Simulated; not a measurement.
The cost of calculations on C2SSe

C2SSe has 4 atoms, and is taken here as neutral and with spin multiplicity 1. A run at the CCSD(T)/def2-TZVPP level (152 basis functions) took 18 s, on 2 threads of an Arm Neoverse V2.

Neighbour distances: Se–S 2.27 Å, C–Se 2.03 to 2.13 Å, C–S 1.68 Å, C–C 1.28 Å. Single points, computed with an electronic-structure code. Settings: def2-TZVPP (152 functions). Hardware for each run: 2 threads of an Arm Neoverse V2.

Method     Energy (hartree)  Correlation energy (hartree)  HOMO–LUMO gap (eV)  Wall time  Notes
PBE-D4     −2875.21604       –                             –                   1.7 s
r²SCAN-D4  −2875.74334       –                             –                   4.8 s
B3LYP-D4   −2875.88185       –                             –                   2.8 s
PBE0-D4    −2875.31469       –                             3.76                2.9 s
ωB97M-V    −2875.65446       –                             –                   9.0 s
CCSD(T)    −2873.75159       −0.78192                      –                   18 s       16 frozen orbitals

At the same numerical settings on the same kind of machine, r²SCAN-D4 took about 2.8 times as long as PBE-D4, ωB97M-V about 5.3 times and CCSD(T) about 10 times.

The CCSD(T) run was launched with:
    dft run in.yaml --threads 2 --pin off --events-out ev --progress --plain --max-ram 4352MiB

Times are wall-clock times, each measured once on a host shared with other jobs, which makes it rough. The program was a development build of December 2026, and later builds may differ in speed. Unless noted, its times include a search for a lower state from other starts. The results hold for the settings shown, and need not be converged.
